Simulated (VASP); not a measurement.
# Timings for AmI3: LDA, r²SCAN and more

The system is a crystal of composition AmI3. A run at the r²SCAN level (4 atoms, 6×6×6 k mesh) needed 60 min in VASP, with 4 MPI ranks on an AMD EPYC 7R13 (Zen 3).

Cell: 4 atoms, space group Pm-3m, edges of 6.174 Å, angles of 90°, 58.83 Å³ per atom. Single points with populations, run with VASP 6.6.1. Settings: a 6×6×6 k mesh; spin-polarised.
- LDA (plane waves to 500 eV with PAW (Am, I)): 5.5 min with 1 MPI rank on an Intel Xeon Platinum 8488C (Sapphire Rapids); no gap, pressure −2.0 GPa, net moment 6.00 μB
- PBEsol (plane waves to 500 eV with PAW (Am, I)): 6.1 min with 1 MPI rank on an Intel Xeon Platinum 8488C (Sapphire Rapids); no gap, pressure −1.3 GPa, net moment 6.00 μB
- r²SCAN (plane waves to 800 eV with PAW (Am, I)): 60 min with 4 MPI ranks on an AMD EPYC 7R13 (Zen 3); no gap, pressure −0.2 GPa, net moment 6.00 μB

No ratio to LDA is drawn for r²SCAN, since the runs differ in hardware and settings. The time of r²SCAN includes a first step with PBE, which took 25 min.

Each step of the r²SCAN run was launched with `mpirun -np 4 vasp_std > vasp.out`.

Times are wall-clock times, each measured once on a shared host, where other jobs can slow it. Some runs may not have reached the lowest state. Results belong to these settings; their convergence is not shown here.
